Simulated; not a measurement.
# Timings for Pd2AgHg: PBE and r²SCAN

The system is a crystal of composition Pd2AgHg. A relaxation of cell and atoms at the r²SCAN level (4 atoms, 12×12×12 k mesh) took 95 s, on 1 thread of an Arm Neoverse V2. Every run below took under five minutes.

Starting cell: 4 atoms, space group Fm-3m, edges of 4.570 Å, angles of 60°, 16.87 Å³ per atom. Relaxations of cell and atoms, computed with an electronic-structure code. Settings: a 12×12×12 k mesh; no spin polarisation.
- PBE (plane waves to 420 eV with PAW): 36 s on 1 thread of an Intel Xeon Platinum 8488C (Sapphire Rapids); relaxed volume 17.24 Å³/atom, no gap
- r²SCAN (plane waves to 500 eV with PAW): 95 s on 1 thread of an Arm Neoverse V2; relaxed volume 16.76 Å³/atom, no gap

No cost ratio is given, since the runs differ in hardware and settings.

The r²SCAN run was launched with `dft run input.yaml --threads 1 --pin off --max-ram 2560MiB --backend cpu --events-out ev --progress --plain --runs-dir out`.

Times are wall-clock times, each measured once on a host shared with other jobs, which makes it rough. The times of the program are those of a development build of December 2026. The results hold for the settings shown, and need not be converged.
